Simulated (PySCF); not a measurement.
# Timings for C8H12: B97-D and PBE0

C8H12 (SMILES CCC1=CC=CCC1) has 20 atoms, and is taken here as neutral and with spin multiplicity 1. A TDDFT calculation at the PBE0/def2-SVPD level (256 basis functions) took 48 s in PySCF, on 1 thread of an Arm Neoverse V2. Every run below took under a minute.

Neighbour distances: C–C 1.33 to 1.53 Å, C–H 1.08 to 1.10 Å. TDDFT calculations with polarisability, run with PySCF 2.14.0 (with in-house routines). Settings: density fitting. Hardware for each run: 1 thread of an Arm Neoverse V2.
- B97-D (MINI, 52 functions; 1 singlet and 2 triplets): 8.2 s; lowest singlet excitation 5.04 eV, HOMO–LUMO gap 3.79 eV
- PBE0 (def2-SVPD, 256 functions; 6 singlets and 2 triplets): 48 s; lowest singlet excitation 4.68 eV, HOMO–LUMO gap 5.38 eV

No ratio is drawn from the two times, since the runs differ in settings.

Times are wall-clock times, each measured once on a host shared with other jobs, which makes it rough. Results belong to these settings; their convergence is not shown here.
